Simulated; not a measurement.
# How long does r²SCAN take for C4H6O3Se?

C4H6O3Se (SMILES COC1[Se]COC1=O) has 14 atoms, and is taken here as neutral and with spin multiplicity 1. A run at the r²SCAN-D4/def2-SVP level (160 basis functions) took 3.6 s, on 4 threads of an Arm Neoverse V1. Every run below took under ten seconds.

Neighbour distances: C–Se 1.97 to 2.00 Å, C–O 1.19 to 1.41 Å, C–C 1.54 Å, C–H 1.09 to 1.10 Å. Single points, run with an electronic-structure code. Each run used 4 threads of an Arm Neoverse V1.
- r²SCAN-D4 (def2-SVP, 160 functions; no search from other starts): 3.6 s; energy −2782.45573 hartree
- HF (STO-3G, 59 functions): 0.65 s; energy −2748.19391 hartree

No ratio is drawn from the two times, since the runs differ in settings.

The r²SCAN-D4/def2-SVP run was launched with `dft run input.yaml --threads 4 --pin off --max-ram 7830MiB --events-out events.jsonl --progress --plain --runs-dir runs`.

Times are wall-clock times, each measured once on a shared host, where other jobs can slow it. The times of the program are those of a development build of December 2026. Unless noted, its times include a search for a lower state from other starts. Results belong to these settings; their convergence is not shown here.
